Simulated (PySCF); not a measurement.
C6H8Si2: results and run times by method

C6H8Si2 (SMILES C#CC1=C[SiH2]C=C[SiH2]1) has 16 atoms, and is taken here as neutral and with spin multiplicity 1. A TDDFT calculation at the PBE0/def2-SVPD level (232 basis functions) needed 51 s in PySCF, on 1 thread of an Intel Xeon Platinum 8259CL (Cascade Lake). Every run below took under a minute.

Neighbour distances: Si–C 1.87 to 1.89 Å, C–C 1.20 to 1.41 Å, Si–H 1.47 Å, C–H 1.05 to 1.09 Å. TDDFT calculations with polarisability, computed with PySCF 2.14.0 (with in-house routines). Settings: density fitting. Each one ran with 1 thread of an Intel Xeon Platinum 8259CL (Cascade Lake).

Method   Basis                      Lowest singlet excitation (eV)  HOMO–LUMO gap (eV)  Wall time  Notes
HCTH407  MINI (56 functions)        4.87                            4.27                21 s       3 singlets and 2 triplets; Tamm–Dancoff
PBE0     def2-SVPD (232 functions)  4.75                            5.76                51 s       6 singlets and 2 triplets

No ratio is drawn from the two times, since the runs differ in settings.

Each time is the wall time of a single run on a host shared with other jobs, which makes it rough. Results belong to these settings; their convergence is not shown here.
